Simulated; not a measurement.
# Timings for C2H3S: PBE, CCSD(T) and more

C2H3S has 6 atoms, and is taken here with a charge of −1 and with spin multiplicity 1. A run at the CCSD(T)/def2-TZVPPD level (176 basis functions) took 28 s, on 2 threads of an Arm Neoverse V2. Every run below took under a minute.

Neighbour distances: C–S 1.80 Å, C–C 1.35 Å, S–H 1.34 Å, C–H 1.09 to 1.10 Å. Single points, computed with an electronic-structure code. Settings: def2-TZVPPD (176 functions). Each one ran with 2 threads of an Arm Neoverse V2.
- PBE-D4: 1.8 s; energy −475.92513 hartree
- r²SCAN-D4: 3.6 s; energy −476.11862 hartree
- B3LYP-D4: 2.6 s; energy −476.22647 hartree
- PBE0-D4: 2.2 s; energy −475.95938 hartree, HOMO–LUMO gap 3.72 eV
- ωB97M-V: 7.5 s; energy −476.13431 hartree
- CCSD(T) (7 frozen orbitals): 28 s; energy −475.54779 hartree, correlation energy −0.57723 hartree

At the same numerical settings on the same kind of machine, r²SCAN-D4 took about 2.1 times as long as PBE-D4, ωB97M-V about 4.3 times and CCSD(T) about 16 times. The highest filled level lies above zero in at least one run, where the extra charge is then held only by the finite basis.

The CCSD(T) run was launched with `dft run in.yaml --threads 2 --pin off --events-out ev --progress --plain --max-ram 4352MiB`.

Each time is the wall time of a single run on a shared host, where other jobs can slow it. The times of the program are those of a development build of December 2026. Unless noted, its times include a search for a lower state from other starts. The results hold for the settings shown, and need not be converged.
